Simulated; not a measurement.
# Timings for C2H9NOSi3: r²SCAN, CCSD(T) and more

C2H9NOSi3 (SMILES CO[SiH2][SiH]([SiH3])C#N) has 16 atoms, and is taken here as neutral and with spin multiplicity 1. A run at the CCSD(T)/def2-SVP level (155 basis functions) needed 46 s, on 2 threads of an Intel Xeon Platinum 8259CL (Cascade Lake). Every run below took under a minute.

Neighbour distances include: Si–Si 2.35 Å, Si–O 1.67 Å, Si–C 1.86 Å, C–O 1.41 Å. Single points, run with an electronic-structure code. Hardware for each run: 2 threads of an Intel Xeon Platinum 8259CL (Cascade Lake).

| Method | Basis | Energy (hartree) | Correlation energy (hartree) | Wall time | Notes |
| --- | --- | --- | --- | --- | --- |
| MP2 | def2-TZVPP (376 functions) | −1078.34630 | −1.11395 | 24 s | 19 frozen orbitals |
| CCSD(T) | def2-SVP (155 functions) | −1077.68097 | −1.00727 | 46 s | 19 frozen orbitals |

No ratio is drawn from the two times, since the runs differ in settings.

Another geometry was used too. Neighbour distances include: Si–Si 2.30 to 2.33 Å, Si–O 1.63 Å, Si–C 1.87 Å, C–O 1.39 Å. Single point, run with an electronic-structure code. Settings: def2-SVP (155 functions); no search from other starts. r²SCAN-D4 took 3.9 s on 2 threads of an Intel Xeon Platinum 8259CL (Cascade Lake). Result: energy −1079.44851 hartree, HOMO–LUMO gap 5.45 eV.

The CCSD(T)/def2-SVP run was launched with `dft run input.yaml --threads 2 --pin off --max-ram 5220MiB --events-out events.jsonl --progress --plain --runs-dir runs`.

Times are wall-clock times, each measured once on a shared host, where other jobs can slow it. The program was a development build of December 2026, and later builds may differ in speed. Unless noted, its times include a search for a lower state from other starts. Results belong to these settings; their convergence is not shown here.
